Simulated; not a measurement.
# WH4O3F2 at 2 levels of theory: results, times and hardware

WH4O3F2 has 10 atoms, and is taken here as neutral and with spin multiplicity 1. A geometry optimisation at the B3LYP-D4/def2-SVP level (122 basis functions) finished in 67 s, on 2 threads of an Intel Xeon Platinum 8488C (Sapphire Rapids). Every run below took under five minutes.

Neighbour distances at the start: W–F 1.85 Å, W–O 1.94 Å, W–H 1.72 Å, O–H 1.01 Å. Geometry optimisation, run with an electronic-structure code. Settings: def2-SVP (122 functions); core potential. B3LYP-D4 took 67 s on 2 threads of an Intel Xeon Platinum 8488C (Sapphire Rapids). Result: energy −494.73423 hartree, dipole 2.46 D.

Neighbour distances at the start: W–F 1.85 Å, W–O 1.94 Å, W–H 1.72 Å, O–H 1.01 Å. Geometry optimisation, computed with an electronic-structure code. Settings: def2-SVP (122 functions); core potential. PBE-D4 took 92 s on 2 threads of an Arm Neoverse V2. Result: energy −494.34282 hartree, dipole 1.95 D.

The B3LYP-D4 run was launched with `dft run input.yaml --threads 2 --pin off --max-ram 3072MiB --backend cpu --events-out ev --progress --plain --runs-dir out`.

Times are wall-clock times, each measured once on a host shared with other jobs, which makes it rough. The program was a development build of December 2026, and later builds may differ in speed. Unless noted, its times include a search for a lower state from other starts. Results belong to these settings; their convergence is not shown here.
